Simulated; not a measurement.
What PBE and CCSD(T) cost for C12H23NSi

C12H23NSi has 37 atoms, and is taken here as neutral and with spin multiplicity 1. A run at the CCSD(T)/def2-SVP level (315 basis functions) finished in 19 s, on one NVIDIA H100 GPU and 2 threads of an AMD EPYC 7R13 (Zen 3), building on an earlier run. Every run below took under a minute.

Neighbour distances include: Si–N 1.75 Å, Si–C 1.88 Å, C–N 1.47 Å, C–C 1.34 to 1.53 Å. Single points, run with an electronic-structure code. Settings: no search from other starts. Each run used one NVIDIA H100 GPU and 2 threads of an AMD EPYC 7R13 (Zen 3).

Method     Basis                      Energy (hartree)  Correlation energy (hartree)  HOMO–LUMO gap (eV)  Dipole (D)  Wall time  Notes
PBE-D4     def2-TZVP (578 functions)  −814.69277        –                             3.29                –           8.5 s      density fitting; started from an earlier run
B97M-V     def2-TZVP (578 functions)  −815.47038        –                             3.91                –           13 s       density fitting; started from an earlier run
r²SCAN-D4  def2-TZVP (578 functions)  −815.19374        –                             3.72                0.41        11 s       density fitting; started from an earlier run; also forces
HF         6-31G* (246 functions)     −811.12634        –                             –                   –           7.0 s
B3LYP      6-31G* (246 functions)     −815.33399        –                             –                   –           8.5 s      density fitting
HSE06-D4   def2-TZVP (578 functions)  −814.75419        –                             4.79                –           13 s       density fitting; started from an earlier run
PBE0-D4    def2-TZVP (578 functions)  −814.79528        –                             5.56                –           13 s       density fitting; started from an earlier run
MP2        def2-TZVP (578 functions)  −813.64931        −2.30264                      –                   –           9.5 s      18 frozen orbitals; started from an earlier run
RPA@PBE    def2-TZVP (578 functions)  −815.01777        −3.81205                      –                   –           14 s       18 frozen orbitals; started from an earlier run
CCSD(T)    def2-SVP (315 functions)   −812.85095        −2.16929                      –                   –           19 s       18 frozen orbitals; started from an earlier run

No ratio to PBE-D4/def2-TZVP is drawn for the higher levels, because of different settings or a start from an earlier run.

The CCSD(T)/def2-SVP run was launched with:
    dft run in.yaml --threads 2 --pin off --events-out ev --progress --plain --max-ram 32768MiB --backend cuda --devices 0, --max-vram 18GiB

Each time is the wall time of a single run on a shared host, where other jobs can slow it. Other jobs may have used the GPU too. The program was a development build of December 2026, and later builds may differ in speed. The results hold for the settings shown, and need not be converged.
